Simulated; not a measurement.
# Timings for C76H46: PBEsol and HSE06

The system is a wire of composition C76H46. A run at the HSE06 level (122 atoms, 1×1×2 k mesh) needed 49 s, on one NVIDIA GB200 GPU and 8 threads of an Arm Neoverse V2. Every run below took under a minute.

Cell: 122 atoms, edges of 20.200, 20.200 and 6.155 Å, angles of 90°. Single point with forces, populations and analysis of states, computed with an electronic-structure code. Settings: plane waves to 420 eV with PAW; a 1×1×2 k mesh; no spin polarisation. HSE06 took 49 s on one NVIDIA GB200 GPU and 8 threads of an Arm Neoverse V2. Result: gap 3.93 eV, largest force 0.466 eV/Å.

Starting cell: 122 atoms, edges of 20.200, 20.200 and 6.155 Å, angles of 90°. Its atoms' positions may differ from those above. Relaxation of the atoms, computed with an electronic-structure code. Further output: populations. Settings: plane waves to 420 eV with PAW; a 1×1×3 k mesh; no spin polarisation. PBEsol took 7.5 s on one NVIDIA GB200 GPU and 8 threads of an Arm Neoverse V2. Result: gap 3.19 eV.

The HSE06 run was launched with `dft run in.yaml --threads 8 --pin off --max-ram 118750MiB --runs-dir r --events-out ev --progress --plain --backend cuda --devices 0, --max-vram 170GiB`.

Times are wall-clock times, each measured once on a host shared with other jobs, which makes it rough. Other jobs may have used the GPU too. The program was a development build of December 2026, and later builds may differ in speed. Gaps lie between the cell's highest filled and lowest empty level on the k mesh. Results belong to these settings; their convergence is not shown here.
